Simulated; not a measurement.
Timings for C32H12ClCoF4N8: PBE, PBE0 and more

C32H12ClCoF4N8 has 58 atoms, and is taken here with a charge of +1 and with spin multiplicity 2. A run at the PBE0-D4/def2-SVP level (725 basis functions) finished in 71 s, on one NVIDIA H100 GPU and 4 threads of an AMD EPYC 7R13 (Zen 3).

Neighbour distances include: Co–Cl 2.17 Å, Co–N 1.92 Å, C–F 1.34 Å, C–N 1.32 to 1.39 Å. Single points, computed with an electronic-structure code. Settings: def2-SVP (725 functions); unrestricted; no search from other starts; density fitting. Hardware for each run: one NVIDIA H100 GPU and 4 threads of an AMD EPYC 7R13 (Zen 3).

Method     Energy (hartree)  Wall time  Notes
PBE-D4     −3902.55378       49 s       started from an earlier run
r²SCAN-D4  −3904.09811       47 s       started from an earlier run
PBE0-D4    −3902.58405       71 s

No ratio to PBE-D4 is drawn for r²SCAN-D4 or PBE0-D4, because of different settings or a start from an earlier run. ⟨S²⟩ of the unrestricted determinant reaches 1.11, against 0.75 for a pure spin state. A busy host probably lengthened the runs of PBE-D4 and PBE0-D4.

The PBE0-D4 run was launched with:
    dft run in.yaml --threads 4 --pin off --events-out ev --progress --plain --max-ram 66560MiB --backend cuda --devices 0, --max-vram 37GiB

Times are wall-clock times, each measured once on a host shared with other jobs, which makes it rough. Other jobs may have used the GPU too. The times of the program are those of a development build of December 2026. The results hold for the settings shown, and need not be converged.
